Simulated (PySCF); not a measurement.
# How long does B3LYP take for C9H15NO3?

C9H15NO3 (SMILES CC(C)(C)OC(=O)C1CCC(=O)N1) has 28 atoms, and is taken here as neutral and with spin multiplicity 1. An NMR calculation at the B3LYP/pcSseg-1 level (296 basis functions) finished in 2.0 min in PySCF, on 1 thread of an Intel Xeon Platinum 8375C (Ice Lake). Every run below took under five minutes.

Neighbour distances include: C–O 1.20 to 1.46 Å, C–N 1.36 to 1.44 Å, C–C 1.52 to 1.54 Å, N–H 1.01 Å. NMR calculations, computed with PySCF 2.14.0 (with in-house routines). Settings: pcSseg-1 (296 functions); density fitting. Each one ran with 1 thread of an Intel Xeon Platinum 8375C (Ice Lake).
- PBE: 2.9 min; mean C shielding 110.9 ppm, mean H shielding 29.52 ppm, HOMO–LUMO gap 4.34 eV
- B3LYP: 2.0 min; mean C shielding 109.1 ppm, mean H shielding 29.72 ppm, HOMO–LUMO gap 6.49 eV
- PBE0: 2.0 min; mean C shielding 115.2 ppm, mean H shielding 29.61 ppm, HOMO–LUMO gap 7.02 eV

At the same numerical settings on the same kind of machine, B3LYP took about 0.70 times as long as PBE. A ratio under one can come from fewer iterations or a quieter host. No ratio to PBE is drawn for PBE0, because of possibly different loads on the hosts.

Times are wall-clock times, each measured once on a host shared with other jobs, which makes it rough. Results belong to these settings; their convergence is not shown here.
